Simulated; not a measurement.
# Ti14WN16 at 3 levels of theory: results, times and hardware

The system is a supercell of composition Ti14WN16. A run at the r²SCAN level (31 atoms, 3×3×3 k mesh) finished in 29 s, on 8 threads of an AMD EPYC 7R43 (Zen 3). Every run below took under a minute.

Cell: 31 atoms, edges of 7.355 Å, angles of 109.5°, 9.88 Å³ per atom. Single points with forces, run with an electronic-structure code. Settings: a 3×3×3 k mesh; no spin polarisation. Each run used 8 threads of an AMD EPYC 7R43 (Zen 3).

| Method | Basis | Gap (eV) | Largest force (eV/Å) | Wall time |
| --- | --- | --- | --- | --- |
| LDA | PAW (an earlier set), 420 eV | none | 0.224 | 13 s |
| PBEsol | PAW (an earlier set), 420 eV | none | 0.085 | 14 s |
| r²SCAN | PAW (an earlier set), 500 eV | none | 0.174 | 29 s |

No ratio to LDA is drawn for r²SCAN, since the runs differ in settings.

The r²SCAN run was launched with `dft run input.yaml --threads 8 --pin off --max-ram 18841MiB --backend cpu --events-out ev --progress --plain --runs-dir out`.

Each time is the wall time of a single run on a host shared with other jobs, which makes it rough. The times of the program are those of a development build of December 2026. Results belong to these settings; their convergence is not shown here.
